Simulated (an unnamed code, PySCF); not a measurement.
# Timings for BGeSi2H9: PBE, CCSD(T) and more

BGeSi2H9 (SMILES B[SiH]([SiH3])[GeH3]) has 13 atoms, and is taken here as neutral and with spin multiplicity 1. A run at the CCSD(T)/def2-SVP level (127 basis functions) finished in the unnamed code, on 2 threads of an Intel Xeon 6975P-C (Granite Rapids).

Neighbour distances include: Ge–Si 2.39 Å, Si–Si 2.35 Å, B–Si 1.99 Å, Ge–H 1.54 Å. NMR calculations, computed with PySCF 2.14.0 (with in-house routines). Settings: pcSseg-1 (151 functions); density fitting. Each one ran with 1 thread of an Arm Neoverse V1.

| Method | Mean H shielding (ppm) | HOMO–LUMO gap (eV) | Wall time |
| --- | --- | --- | --- |
| KT2 | 25.96 | 3.53 | 23 s |
| PBE | 25.87 | 3.48 | 21 s |
| B3LYP | 26.28 | 5.10 | 15 s |
| PBE0 | 26.05 | 5.49 | 17 s |
| mPW1PW91 | 26.14 | 5.54 | 16 s |

With matching settings and hardware, PBE0 took about 0.82 times as long as PBE. A ratio under one can come from fewer iterations or a quieter host.

Another geometry was used too. Neighbour distances include: Ge–Si 2.42 Å, Si–Si 2.36 Å, B–Si 2.00 Å, Ge–H 1.54 Å. Single points, run with the unnamed code. Each one ran with 2 threads of an Intel Xeon 6975P-C (Granite Rapids).

| Method | Basis | Energy (hartree) | Correlation energy (hartree) | Notes |
| --- | --- | --- | --- | --- |
| MP2 | def2-TZVPP (289 functions) | −2683.76582 | −0.61906 | 20 frozen orbitals |
| CCSD(T) | def2-SVP (127 functions) | −2683.25944 | −0.60875 | 20 frozen orbitals |

Another geometry was used too. Neighbour distances include: Ge–Si 2.38 Å, Si–Si 2.33 Å, B–Si 1.95 Å, Ge–H 1.51 Å. Single point, computed with the unnamed code. Settings: def2-SVP (127 functions); no search from other starts; r²SCAN-D4 on 2 threads of an Intel Xeon 6975P-C (Granite Rapids). Result: energy −2685.65034 hartree, HOMO–LUMO gap 3.99 eV.

The CCSD(T)/def2-SVP run was launched with `dft run input.yaml --threads 2 --pin off --max-ram 5220MiB --events-out events.jsonl --progress --plain --runs-dir runs`.

Times are wall-clock times, each measured once on a host shared with other jobs, which makes it rough. The unnamed code was a development build of December 2026. The results hold for the settings shown, and need not be converged.
